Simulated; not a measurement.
# Timings for Al14Ge2O24: r²SCAN and HSE06

The system is a supercell of composition Al14Ge2O24 with a charge of +2 per cell. A run at the HSE06 level (40 atoms, 1×1×1 shifted k mesh) finished in 38 s, on one NVIDIA H100 GPU and 5 threads of an AMD EPYC 7R13 (Zen 3). Every run below took under a minute.

Cell: 40 atoms, edges of 5.139, 10.279 and 10.279 Å, angles of 55.3°, 8.56 Å³ per atom. Single points with forces, populations and analysis of states, computed with an electronic-structure code. Settings: a 1×1×1 shifted k mesh; no spin polarisation; symmetry off.
- r²SCAN (plane waves to 500 eV with PAW): 15 s on 5 threads of an AMD EPYC 7R13 (Zen 3); gap 5.88 eV, largest force 0.215 eV/Å
- HSE06 (plane waves to 420 eV with PAW): 38 s on one NVIDIA H100 GPU and 5 threads of an AMD EPYC 7R13 (Zen 3); gap 7.13 eV, largest force 0.284 eV/Å

No ratio is drawn from the two times, since the runs differ in hardware and settings. A busy host probably lengthened the run of HSE06.

The HSE06 run was launched with `dft run in.yaml --threads 5 --pin off --max-ram 61750MiB --runs-dir r --events-out ev --progress --plain --backend cuda --devices 0, --max-vram 37GiB`.

Each time is the wall time of a single run on a host shared with other jobs, which makes it rough. Other jobs may have used the GPU too. The times of the program are those of a development build of December 2026. Gaps lie between the cell's highest filled and lowest empty level on the k mesh. The 1×1×1 mesh is coarse, and a denser one would cost more. Results belong to these settings; their convergence is not shown here.
